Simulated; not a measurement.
CH4SSi: results and run times by method

CH4SSi (SMILES [SiH2]=CS) has 7 atoms, and is taken here as neutral and with spin multiplicity 1. A run at the CCSD(T)/def2-TZVPP level (171 basis functions) finished in 12 s, on 2 threads of an Intel Xeon 6975P-C (Granite Rapids).

Neighbour distances include: C–S 1.74 Å, Si–C 1.71 Å, S–H 1.35 Å, Si–H 1.48 Å. Single points, computed with an electronic-structure code. Settings: def2-TZVPP (171 functions). Hardware for each run: 2 threads of an Intel Xeon 6975P-C (Granite Rapids).

Method     Energy (hartree)  Correlation energy (hartree)  HOMO–LUMO gap (eV)  Wall time  Notes
PBE-D4     −727.79784        –                             –                   1.2 s
r²SCAN-D4  −728.08936        –                             –                   2.0 s
B3LYP-D4   −728.22031        –                             –                   1.8 s
PBE0-D4    −727.85929        –                             4.47                1.9 s
ωB97M-V    −728.09642        –                             –                   6.0 s
CCSD(T)    −727.15763        −0.53278                      –                   12 s       11 frozen orbitals

On like hardware and at like settings, r²SCAN-D4 took about 1.6 times as long as PBE-D4, ωB97M-V about 5.0 times and CCSD(T) about 10 times.

The CCSD(T) run was launched with:
    dft run in.yaml --threads 2 --pin off --events-out ev --progress --plain --max-ram 4352MiB

Times are wall-clock times, each measured once on a host shared with other jobs, which makes it rough. The times of the program are those of a development build of December 2026. Unless noted, its times include a search for a lower state from other starts. The results hold for the settings shown, and need not be converged.
